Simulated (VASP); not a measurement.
# What PBE and PBE0 cost for BaNF

The system is a crystal of composition BaNF. A run at the PBE0 level (6 atoms, 3×3×2 k mesh) needed 16 min in VASP, with 1 MPI rank on an Intel Xeon Platinum 8488C (Sapphire Rapids).

Cell: 6 atoms, space group P4/nmm, edges of 3.999, 3.999 and 6.841 Å, angles of 90°, 18.23 Å³ per atom. Single points with forces and stress, run with VASP 6.6.1. Settings: no spin polarisation.
- PBE (plane waves to 600 eV with PAW (Ba_sv, F, N); 5×5×3 mesh): 50 s with 1 MPI rank on an Intel Xeon Platinum 8481C (Sapphire Rapids); no gap, pressure 23.0 GPa, largest force 7.077 eV/Å
- PBE0 (plane waves to 520 eV with PAW (Ba_sv, F, N); 3×3×2 mesh; also fields on a grid): 16 min with 1 MPI rank on an Intel Xeon Platinum 8488C (Sapphire Rapids); no gap, pressure 21.0 GPa, largest force 6.929 eV/Å

No cost ratio is given, since the runs differ in hardware and settings. The forces show that the atoms are well away from equilibrium. The time of PBE0 includes a first step with PBE, which took 16 s.

Each step of the PBE0 run was launched with `mpirun -np 1 vasp_std > vasp.out`.

Each time is the wall time of a single run on a shared host, where other jobs can slow it. The 3×3×2 mesh is coarse, and a denser one would cost more. Results belong to these settings; their convergence is not shown here.
